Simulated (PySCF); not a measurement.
How long does B3LYP take for C4H4BrNO2?

C4H4BrNO2 (SMILES COc1cc(Br)on1) has 12 atoms, and is taken here as neutral and with spin multiplicity 1. A run at the B3LYP/def2-SVP level (150 basis functions) needed 8.1 s in PySCF, on 1 thread of an Arm Neoverse V1. Every run below took under a minute.

Neighbour distances include: C–Br 1.85 Å, N–O 1.36 Å, C–O 1.32 to 1.42 Å, C–N 1.31 Å. NMR calculation with field gradients, run with PySCF 2.14.0 (with in-house routines). Settings: pcSseg-1 (180 functions); density fitting; continuum solvent, dimethylsulfoxide. WP04 took 24 s on 1 thread of an Arm Neoverse V1. Result: mean C shielding 43.7 ppm, mean H shielding 27.25 ppm, HOMO–LUMO gap 5.86 eV.

The geometry is the same as above. Single point, computed with PySCF 2.14.0 (with in-house routines). Settings: def2-SVP (150 functions); density fitting; continuum solvent, dimethylsulfoxide. B3LYP took 8.1 s on 1 thread of an Arm Neoverse V1. Result: energy −2933.56212 hartree, HOMO–LUMO gap 6.56 eV, dipole 2.25 D.

Times are wall-clock times, each measured once on a shared host, where other jobs can slow it. The results hold for the settings shown, and need not be converged.
